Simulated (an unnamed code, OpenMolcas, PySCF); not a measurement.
# How long does CCSD(T) take for C2H6S?

C2H6S has 9 atoms, and is taken here as neutral and with spin multiplicity 1. A run at the CCSD(T)/cc-pV(Q+d)Z level (354 basis functions) finished in 9.5 s in the unnamed code, on one NVIDIA H100 GPU and 2 threads of an AMD EPYC 7R13 (Zen 3).

Neighbour distances: C–S 1.82 Å, C–C 1.52 Å, S–H 1.34 Å, C–H 1.09 Å. Single points, run with the unnamed code.

| Method | Basis | Energy (hartree) | Correlation energy (hartree) | HOMO–LUMO gap (eV) | Wall time | Hardware | Notes |
| --- | --- | --- | --- | --- | --- | --- | --- |
| LDA | cc-pV(Q+d)Z (354 functions) | −475.92540 | – | – | 2.5 s | 1 × NVIDIA H100 + 2 threads, AMD EPYC 7R13 (Zen 3) |  |
| PBE | cc-pV(Q+d)Z (354 functions) | −477.78081 | – | 4.92 | 3.2 s | 1 × NVIDIA H100 + 2 threads, AMD EPYC 7R13 (Zen 3) |  |
| r²SCAN | cc-pV(Q+d)Z (354 functions) | −477.99010 | – | – | 2.9 s | 1 × NVIDIA H100 + 2 threads, AMD EPYC 7R13 (Zen 3) |  |
| HF | cc-pV(Q+d)Z (354 functions) | −476.81561 | – | – | 15 s | 1 thread, AMD EPYC 7R13 (Zen 3) | unrestricted |
| B3LYP | cc-pV(Q+d)Z (354 functions) | −478.09644 | – | – | 2.4 s | 1 × NVIDIA H100 + 2 threads, AMD EPYC 7R13 (Zen 3) |  |
| PBE0 | cc-pV(Q+d)Z (354 functions) | −477.83093 | – | 7.04 | 2.6 s | 1 × NVIDIA H100 + 2 threads, AMD EPYC 7R13 (Zen 3) |  |
| ωB97M-V | cc-pV(Q+d)Z (354 functions) | −477.99415 | – | 10.77 | 3.5 s | 1 × NVIDIA H100 + 2 threads, AMD EPYC 7R13 (Zen 3) |  |
| B2PLYP | cc-pV(Q+d)Z (354 functions) | −477.87471 | – | – | 4.1 s | 1 × NVIDIA H100 + 2 threads, AMD EPYC 7R13 (Zen 3) | 7 frozen orbitals |
| RPA@PBE | cc-pV(Q+d)Z (354 functions) | −477.78269 | −0.99794 | – | 4.5 s | 1 × NVIDIA H100 + 2 threads, AMD EPYC 7R13 (Zen 3) | 7 frozen orbitals |
| MRCISD+Q(8,8) | cc-pV(D+d)Z (81 functions) | −477.25428 | – | – | 12 s | 1 × NVIDIA H100 + 2 threads, AMD EPYC 7R13 (Zen 3) | frozen core |
| CCSD(T) | cc-pV(Q+d)Z (354 functions) | −477.45477 | −0.63915 | – | 9.5 s | 1 × NVIDIA H100 + 2 threads, AMD EPYC 7R13 (Zen 3) | 7 frozen orbitals |
| BCCD(T) | cc-pV(Q+d)Z (354 functions) | −477.45490 | −0.63928 | – | 12 s | 1 × NVIDIA H100 + 2 threads, AMD EPYC 7R13 (Zen 3) | 7 frozen orbitals |
| CCSDT(Q) | cc-pV(D+d)Z (81 functions) | −477.26220 | −0.49466 | – | 7.5 s | 1 × NVIDIA H100 + 2 threads, AMD EPYC 7R13 (Zen 3) | 7 frozen orbitals |
| CCSDTQ | STO-3G (25 functions) | −471.65171 | −0.17736 | – | 25 s | 1 thread, AMD EPYC 7R13 (Zen 3) | 7 frozen orbitals |

No ratio to PBE/cc-pV(Q+d)Z is drawn for the higher levels, because of different hardware or settings or a GPU on a shared host.

Another geometry was used too. Neighbour distances: C–S 1.81 Å, C–C 1.51 Å, S–H 1.34 Å, C–H 1.09 Å. Single points, run with PySCF 2.14.0. Settings: def2-SVPD (115 functions).

| Method | Energy (hartree) | Correlation energy (hartree) | HOMO–LUMO gap (eV) | Dipole (D) | Notes |
| --- | --- | --- | --- | --- | --- |
| PBE | −477.54967 | – | 5.04 | 1.71 |  |
| r²SCAN | −477.75848 | – | 5.78 | 1.77 |  |
| B3LYP | −477.86197 | – | 6.56 | 1.69 |  |
| B2PLYP | −477.60460 | – | – | – | 7 frozen orbitals |
| MP2 | −477.03600 | −0.45081 | – | – | 7 frozen orbitals; also forces |
| CCSD(T) | −477.09899 | −0.51380 | – | – | 7 frozen orbitals |

MP2 gives 88 % of the correlation energy of CCSD(T).

Neighbour distances at the start: C–S 1.84 Å, C–C 1.52 Å, S–H 1.36 Å, C–H 1.11 Å. Geometry optimisations, computed with the unnamed code.

| Method | Basis | Energy (hartree) | Dipole (D) | Wall time | Hardware | Notes |
| --- | --- | --- | --- | --- | --- | --- |
| PBE-D4 | def2-SVP (76 functions) | −477.54241 | 1.54 | 46 s | 2 threads, Intel Xeon at 2.5 GHz (Skylake/Cascade Lake) |  |
| r²SCAN-D4 | def2-TZVPP (188 functions) | −477.97807 | 1.71 | 26 s | 4 threads, Arm Neoverse N1 |  |
| B3LYP-D4 | def2-TZVPP (188 functions) | −478.09142 | 1.63 | 24 s | 4 threads, Arm Neoverse N1 |  |
| B2PLYP | def2-TZVPP (188 functions) | −477.84996 | – | 53 s | 4 threads, Arm Neoverse V1 | 7 frozen orbitals |

No ratio to PBE-D4/def2-SVP is drawn for r²SCAN-D4/def2-TZVPP, B3LYP-D4/def2-TZVPP or B2PLYP/def2-TZVPP, since the runs differ in hardware and settings. A busy host probably lengthened the run of PBE-D4/def2-SVP.

Neighbour distances: C–S 1.81 Å, C–C 1.51 Å, S–H 1.34 Å, C–H 1.09 Å. Single points, run with OpenMolcas 26.06. Settings: def2-SVPD (115 functions). Hardware for each run: 1 thread of an Arm Neoverse V2.

| Method | Energy (hartree) | Correlation energy (hartree) | HOMO–LUMO gap (eV) | Dipole (D) | Notes |
| --- | --- | --- | --- | --- | --- |
| PBE | −477.54967 | – | 5.04 | 1.71 | also forces |
| r²SCAN | −477.75847 | – | 5.78 | 1.77 | also forces |
| HF | −476.58519 | – | 12.15 | 1.83 | also forces |
| PBE0 | −477.60208 | – | 7.07 | 1.75 | also forces |
| B2PLYP | −477.60460 | – | – | – | 7 frozen orbitals |
| MP2 | −477.03600 | −0.45081 | – | – | 7 frozen orbitals |
| CCSD(T) | −477.09899 | −0.51380 | – | – | 7 frozen orbitals; Cholesky decomposition |

The CCSD(T)/cc-pV(Q+d)Z run was launched with `dft run in.yaml --threads 2 --pin off --events-out ev --progress --plain --max-ram 15360MiB --backend cuda --devices 0, --max-vram 18GiB`.

Each time is the wall time of a single run on a host shared with other jobs, which makes it rough. Other jobs may have used the GPU too. The unnamed code was a development build of December 2026, and later builds may differ in speed. Unless noted, its times include a search for a lower state from other starts. The results hold for the settings shown, and need not be converged.
